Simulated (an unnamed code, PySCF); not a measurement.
# Timings for C4H7O: r²SCAN and more

C4H7O (SMILES [CH]1CCOC1) has 12 atoms, and is taken here as neutral and with spin multiplicity 2.

Neighbour distances: C–O 1.41 to 1.42 Å, C–C 1.48 to 1.54 Å, C–H 1.07 to 1.11 Å. Single points, computed with the unnamed code. Settings: unrestricted. Each one ran with 2 threads of an Intel Xeon at 2.5 GHz (Skylake/Cascade Lake).

| Method | Basis | Energy (hartree) | Wall time | Notes |
| --- | --- | --- | --- | --- |
| r²SCAN-D4 | def2-SVP (105 functions) | −231.48023 | 5.1 s | no search from other starts |
| HF | STO-3G (32 functions) | −227.50892 | 0.51 s |  |

No cost ratio is given, since the runs differ in settings.

Another geometry was used too. Neighbour distances: C–O 1.41 to 1.51 Å, C–C 1.48 to 1.55 Å, C–H 1.11 Å. Single point, run with PySCF 2.14.0 (with in-house routines). Settings: ma-def2-TZVP (217 functions); unrestricted; density fitting; PBE0-D3(BJ). Result: energy −231.58609 hartree, dipole 1.38 D.

The r²SCAN-D4/def2-SVP run was launched with `dft run input.yaml --threads 2 --pin off --max-ram 4350MiB --events-out events.jsonl --progress --plain --runs-dir runs`.

Each time is the wall time of a single run on a shared host, where other jobs can slow it. The unnamed code was a development build of December 2026, and later builds may differ in speed. Unless noted, its times include a search for a lower state from other starts. The results hold for the settings shown, and need not be converged.
